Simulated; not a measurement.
# What r²SCAN and CCSD(T) cost for C6H5NO2

C6H5NO2 (SMILES O=CNC1=CC(=O)C=C1) has 14 atoms, and is taken here as neutral and with spin multiplicity 1. A run at the CCSD(T)/def2-SVP level (151 basis functions) finished in 2.9 min, on 2 threads of an Intel Xeon at 2.5 GHz (Skylake/Cascade Lake). Every run below took under five minutes.

Neighbour distances include: C–O 1.21 Å, C–N 1.38 Å, C–C 1.34 to 1.52 Å, N–H 1.02 Å. Single points, run with an electronic-structure code. Each one ran with 2 threads of an Intel Xeon at 2.5 GHz (Skylake/Cascade Lake).

| Method | Basis | Energy (hartree) | Correlation energy (hartree) | Wall time | Notes |
| --- | --- | --- | --- | --- | --- |
| MP2 | def2-TZVPP (349 functions) | −436.00990 | −1.58088 | 70 s | 9 frozen orbitals |
| CCSD(T) | def2-SVP (151 functions) | −435.30947 | −1.37981 | 2.9 min | 9 frozen orbitals |

No ratio is drawn from the two times, since the runs differ in settings.

Another geometry was used too. Neighbour distances include: C–O 1.20 to 1.21 Å, C–N 1.37 to 1.38 Å, C–C 1.33 to 1.51 Å, N–H 1.01 Å. Single point, computed with an electronic-structure code. Settings: def2-SVP (151 functions); no search from other starts. r²SCAN-D4 took 7.2 s on 2 threads of an Intel Xeon at 2.5 GHz (Skylake/Cascade Lake). Result: energy −436.25321 hartree, HOMO–LUMO gap 2.31 eV.

The CCSD(T)/def2-SVP run was launched with `dft run input.yaml --threads 2 --pin off --max-ram 5220MiB --events-out events.jsonl --progress --plain --runs-dir runs`.

Each time is the wall time of a single run on a shared host, where other jobs can slow it. The times of the program are those of a development build of December 2026. Unless noted, its times include a search for a lower state from other starts. Results belong to these settings; their convergence is not shown here.
